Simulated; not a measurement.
# Timings for GaBN2: PBEsol and HSE06

The system is a crystal of composition GaBN2. A run at the HSE06 level (4 atoms, 4×4×4 k mesh) took 5.6 s, on 4 threads of an Arm Neoverse V2. Every run below took under ten seconds.

Cell: 4 atoms, space group R3m, edges of 5.042 Å, angles of 33.3°, 8.61 Å³ per atom. Single points with forces and stress, computed with an electronic-structure code. Settings: plane waves to 420 eV with PAW; no spin polarisation. Each run used 4 threads of an Arm Neoverse V2.
- PBEsol (8×8×8 mesh): 0.95 s; gap 2.82 eV, pressure −0.8 GPa, largest force 0.211 eV/Å
- HSE06 (4×4×4 mesh; also fields on a grid): 5.6 s; gap 4.13 eV, pressure −1.6 GPa, largest force 0.141 eV/Å

No ratio is drawn from the two times, since the runs differ in settings.

The HSE06 run was launched with `dft run input.yaml --threads 4 --pin off --max-ram 3686MiB --backend cpu --events-out ev --progress --plain --runs-dir out`.

Times are wall-clock times, each measured once on a host shared with other jobs, which makes it rough. The program was a development build of December 2026, and later builds may differ in speed. Gaps are read on the k mesh, which can miss the band edges. The results hold for the settings shown, and need not be converged.
